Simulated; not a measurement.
The cost of calculations on BaMg2P2

The system is a crystal of composition BaMg2P2. A relaxation of cell and atoms at the r²SCAN+rVV10 level (10 atoms, 6×6×6 k mesh) needed 90 s, on 4 threads of an Arm Neoverse V2. Every run below took under five minutes.

Starting cell: 10 atoms, space group I4_1/amd, edges of 8.053 Å, angles of 132.4°, 132.4° and 69.6°, 27.96 Å³ per atom. Relaxation of cell and atoms, run with an electronic-structure code. Settings: plane waves to 500 eV with PAW; a 6×6×6 k mesh; no spin polarisation. r²SCAN+rVV10 took 90 s on 4 threads of an Arm Neoverse V2. Result: relaxed volume 29.05 Å³/atom, gap 0.81 eV.

Starting cell: 10 atoms, space group I4_1/amd, edges of 7.566 Å, angles of 129.3°, 129.3° and 74.5°, 25.28 Å³ per atom. Relaxation of cell and atoms, run with an electronic-structure code. Settings: plane waves to 420 eV with PAW; a 6×6×6 k mesh; no spin polarisation. PBEsol took 46 s on 4 threads of an Arm Neoverse V2. Result: relaxed volume 27.96 Å³/atom, gap 0.27 eV.

The r²SCAN+rVV10 run was launched with:
    dft run input.yaml --threads 4 --pin off --max-ram 4608MiB --backend cpu --events-out ev --progress --plain --runs-dir out

Each time is the wall time of a single run on a host shared with other jobs, which makes it rough. The times of the program are those of a development build of December 2026. Gaps are read on the k mesh, which can miss the band edges. The results hold for the settings shown, and need not be converged.
